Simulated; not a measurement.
Timings for Ga26P27: PBE, HSE06 and more

The system is a supercell of composition Ga26P27 with a charge of −3 per cell. A run at the HSE06 level (53 atoms, 1×1×1 shifted k mesh) finished in 30 s, on one NVIDIA H100 GPU and 2 threads of an AMD EPYC 7R13 (Zen 3). Every run below took under a minute.

Cell: 53 atoms, edges of 11.565 Å, angles of 60°, 20.64 Å³ per atom. Single points with forces, run with an electronic-structure code. Settings: no spin polarisation. Each one ran with one NVIDIA H100 GPU and 2 threads of an AMD EPYC 7R13 (Zen 3).

Method  Basis                         k mesh         Gap (eV)  Largest force (eV/Å)  Wall time
PBE     PAW (an earlier set), 420 eV  2×2×2 shifted  0.67      0.406                 17 s
r²SCAN  PAW (an earlier set), 500 eV  1×1×1 shifted  0.83      0.380                 8.1 s
HSE06   PAW (an earlier set), 420 eV  1×1×1 shifted  –         0.299                 30 s

No ratio to PBE is drawn for r²SCAN or HSE06, since the runs differ in settings. At one k point in this cell, the results of HSE06 may be off.

Times are wall-clock times, each measured once on a shared host, where other jobs can slow it. Other jobs may have used the GPU too. The program was a development build of December 2026, and later builds may differ in speed. Gaps lie between the cell's highest filled and lowest empty level on the k mesh. Results belong to these settings; their convergence is not shown here.
